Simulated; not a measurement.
How long does CCSD(T) take for C4H4F6O?

C4H4F6O (SMILES FCC(F)(F)COC(F)(F)F) has 15 atoms, and is taken here as neutral and with spin multiplicity 1. A run at the CCSD(T)/def2-TZVPP level (397 basis functions) needed 47 s, on one NVIDIA H100 GPU and 4 threads of an AMD EPYC 7R13 (Zen 3). Every run below took under a minute.

Neighbour distances: C–F 1.32 to 1.37 Å, C–O 1.34 to 1.42 Å, C–C 1.51 Å, C–H 1.09 Å. Single points, computed with an electronic-structure code. Hardware for each run: one NVIDIA H100 GPU and 4 threads of an AMD EPYC 7R13 (Zen 3).

Method        Basis                       Energy (hartree)  Correlation energy (hartree)  HOMO–LUMO gap (eV)  Dipole (D)  Wall time  Notes
LDA           def2-TZVPP (397 functions)  −823.77620        –                             8.17                –           3.2 s
BLYP-D4       def2-TZVPP (397 functions)  −829.38650        –                             8.32                –           2.7 s
B97M-V        def2-TZVPP (397 functions)  −829.25433        –                             9.25                –           6.0 s
r²SCAN-D4     def2-TZVPP (397 functions)  −829.12861        –                             9.16                0.77        4.0 s      also forces
CAM-B3LYP-D4  def2-TZVPP (397 functions)  −829.27011        –                             13.57               –           3.2 s
HSE06-D4      def2-TZVPP (397 functions)  −828.63721        –                             10.35               –           4.2 s
PBE0-D4       def2-TZVPP (397 functions)  −828.67299        –                             11.14               –           3.4 s
B2PLYP        def2-TZVPP (397 functions)  −828.98965        –                             –                   –           4.0 s      11 frozen orbitals
MP2           def2-QZVPP (747 functions)  −828.27523        −2.56718                      –                   –           7.0 s      11 frozen orbitals
RPA@PBE       def2-TZVPP (397 functions)  −829.10935        −3.57487                      –                   –           4.6 s      11 frozen orbitals
CCSD(T)       def2-TZVPP (397 functions)  −828.13854        −2.46591                      –                   –           47 s       11 frozen orbitals

No ratio to LDA/def2-TZVPP is drawn for the higher levels, because of different settings or a GPU on a shared host.

The CCSD(T)/def2-TZVPP run was launched with:
    dft run in.yaml --threads 4 --pin off --events-out ev --progress --plain --max-ram 46080MiB --backend cuda --devices 0, --max-vram 37GiB

Each time is the wall time of a single run on a shared host, where other jobs can slow it. Other jobs may have used the GPU too. The program was a development build of December 2026, and later builds may differ in speed. Unless noted, its times include a search for a lower state from other starts. The results hold for the settings shown, and need not be converged.
